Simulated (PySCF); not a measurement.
# Timings for C5H9P: PBE0 and B3LYP

C5H9P (SMILES CCC1=CP1C) has 15 atoms, and is taken here as neutral and with spin multiplicity 1. An NMR calculation at the B3LYP/6-311+G(2d,p) level (224 basis functions) needed 27 s in PySCF, on 1 thread of an Arm Neoverse V1.

Neighbour distances: C–P 1.84 to 1.88 Å, C–C 1.31 to 1.53 Å, C–H 1.07 to 1.09 Å. NMR calculations with field gradients, computed with PySCF 2.14.0 (with in-house routines). Settings: density fitting. Each one ran with 1 thread of an Arm Neoverse V1.

| Method | Basis | Mean C shielding (ppm) | Mean H shielding (ppm) | HOMO–LUMO gap (eV) | Wall time | Notes |
| --- | --- | --- | --- | --- | --- | --- |
| B3LYP | 6-311+G(2d,p) (224 functions) | 114.5 | 29.93 | 5.90 | 27 s |  |
| PBE0 | pcSseg-1 (154 functions) | 117.2 | 29.51 | 6.49 | 21 s | also fields on a grid |

No cost ratio is given, since the runs differ in settings.

Each time is the wall time of a single run on a host shared with other jobs, which makes it rough. The results hold for the settings shown, and need not be converged.
